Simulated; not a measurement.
What r²SCAN and CCSD(T) cost for C3H5F3SSi

C3H5F3SSi (SMILES CC1SC1[Si](F)(F)F) has 13 atoms, and is taken here as neutral and with spin multiplicity 1. A run at the CCSD(T)/def2-SVP level (145 basis functions) finished in 29 s, on 4 threads of an Arm Neoverse V2. Every run below took under a minute.

Neighbour distances include: Si–F 1.60 to 1.61 Å, C–S 1.83 to 1.84 Å, Si–C 1.84 Å, C–C 1.49 to 1.51 Å. Single points, run with an electronic-structure code. Each run used 4 threads of an Arm Neoverse V2.

Method   Basis                       Energy (hartree)  Correlation energy (hartree)  Wall time  Notes
MP2      def2-TZVPP (340 functions)  −1103.24434       −1.53901                      7.8 s      16 frozen orbitals
CCSD(T)  def2-SVP (145 functions)    −1102.20048       −1.26736                      29 s       16 frozen orbitals

No ratio is drawn from the two times, since the runs differ in settings.

Another geometry was used too. Neighbour distances include: Si–F 1.58 to 1.59 Å, C–S 1.80 to 1.82 Å, Si–C 1.87 Å, C–C 1.49 to 1.50 Å. Single point, computed with an electronic-structure code. Settings: def2-SVP (145 functions); no search from other starts. r²SCAN-D4 took 1.8 s on 4 threads of an Arm Neoverse V2. Result: energy −1103.94412 hartree.

The CCSD(T)/def2-SVP run was launched with:
    dft run input.yaml --threads 4 --pin off --max-ram 7830MiB --events-out events.jsonl --progress --plain --runs-dir runs

Times are wall-clock times, each measured once on a host shared with other jobs, which makes it rough. The times of the program are those of a development build of December 2026. Unless noted, its times include a search for a lower state from other starts. The results hold for the settings shown, and need not be converged.
